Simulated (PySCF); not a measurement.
The cost of calculations on C5H5BS

C5H5BS (SMILES C#CC#CBSC) has 12 atoms, and is taken here as neutral and with spin multiplicity 1. An NMR calculation at the PBE0/pcSseg-1 level (151 basis functions) finished in 13 s in PySCF, on 1 thread of an Arm Neoverse V1. Every run below took under a minute.

Neighbour distances include: C–S 1.82 Å, B–S 1.77 Å, C–C 1.22 to 1.37 Å, B–C 1.51 Å. NMR calculations, run with PySCF 2.14.0 (with in-house routines). Settings: pcSseg-1 (151 functions); density fitting. Each one ran with 1 thread of an Arm Neoverse V1.

Method     Mean C shielding (ppm)  Mean H shielding (ppm)  HOMO–LUMO gap (eV)  Wall time
KT3        112.7                   28.05                   3.29                19 s
OPBE       110.3                   27.87                   3.27                20 s
BHandHLYP  108.4                   28.19                   6.89                14 s
PBE0       107.3                   27.96                   5.02                13 s
mPW1PW91   106.8                   28.02                   5.04                14 s

With matching settings and hardware, PBE0 took about 0.69 times as long as KT3. A ratio under one can come from fewer iterations or a quieter host.

Times are wall-clock times, each measured once on a shared host, where other jobs can slow it. The results hold for the settings shown, and need not be converged.
